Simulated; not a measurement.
# The cost of calculations on HgBr2

The system is a crystal of composition HgBr2. A run at the G₀W₀@PBE level (3 atoms, 4×4×4 k mesh) needed 17 min, on 2 threads of an Arm Neoverse V2.

Cell: 3 atoms, space group R-3m, edges of 6.675 Å, angles of 35.2°, 29.45 Å³ per atom. Single points, run with an electronic-structure code. Settings: no spin polarisation.

| Method | Basis | k mesh | Gap (eV) | Pressure (GPa) | Largest force (eV/Å) | Wall time | Hardware | Notes |
| --- | --- | --- | --- | --- | --- | --- | --- | --- |
| PBE | PAW, 420 eV | 6×6×6 | 1.57 | 2.4 | 0.104 | 2.3 s | 4 threads, Arm Neoverse N1 | also forces, stress and fields on a grid |
| r²SCAN | PAW, 500 eV | 6×6×6 | 2.00 | 1.0 | 0.003 | 4.5 s | 4 threads, Arm Neoverse N1 | also forces and stress |
| HSE06 | PAW, 420 eV | 4×4×4 | 2.63 | 0.9 | 0.136 | 13 s | 4 threads, Arm Neoverse V2 | also forces and stress |
| G₀W₀@HSE06 | PAW, 420 eV | 4×4×4 | 3.29 | – | – | 7.5 min | 2 threads, Arm Neoverse V2 | 332 empty bands; screening to 140 eV; contour deformation |
| G₀W₀@LDA | PAW, 420 eV | 4×4×4 | 2.56 | – | – | 4.1 min | 2 threads, Arm Neoverse V2 | 332 empty bands; screening to 140 eV; contour deformation |
| G₀W₀@PBE | PAW, 420 eV | 4×4×4 | 2.70 | – | – | 17 min | 2 threads, Arm Neoverse V2 | 610 empty bands; screening to 210 eV; contour deformation |

No ratio to PBE is drawn for the higher levels, since the runs differ in hardware or settings. The 3.29 eV of G₀W₀@HSE06 is a quasiparticle gap; its starting point has 2.63 eV.

The G₀W₀@PBE run was launched with `dft run input.yaml --threads 2 --pin off --max-ram 3686MiB --backend cpu --events-out ev --progress --plain --runs-dir out`.

Each time is the wall time of a single run on a shared host, where other jobs can slow it. The times of the program are those of a development build of December 2026. Gaps are read on the k mesh, which can miss the band edges. Results belong to these settings; their convergence is not shown here.
